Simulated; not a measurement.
# How long does PBE0 take for C5H3NNbO5?

C5H3NNbO5 has 15 atoms, and is taken here as neutral and with spin multiplicity 2. A run at the PBE0-D4/def2-SVP level (200 basis functions) took 19 s, on 4 threads of an Arm Neoverse V1. Every run below took under a minute.

Neighbour distances: Nb–N 2.43 Å, Nb–C 2.04 to 2.11 Å, C–O 1.17 Å, N–H 1.02 Å. Single points, run with an electronic-structure code. Settings: def2-SVP (200 functions); unrestricted; no search from other starts; core potential. Hardware for each run: 4 threads of an Arm Neoverse V1.
- PBE-D4 (started from an earlier run): 9.5 s; energy −679.19606 hartree
- r²SCAN-D4 (started from an earlier run): 40 s; energy −679.52392 hartree
- PBE0-D4: 19 s; energy −679.10860 hartree

No ratio to PBE-D4 is drawn for r²SCAN-D4 or PBE0-D4, because of different settings or a start from an earlier run.

The PBE0-D4 run was launched with `dft run in.yaml --threads 4 --pin off --events-out ev --progress --plain --max-ram 6963MiB`.

Each time is the wall time of a single run on a shared host, where other jobs can slow it. The program was a development build of December 2026, and later builds may differ in speed. The results hold for the settings shown, and need not be converged.
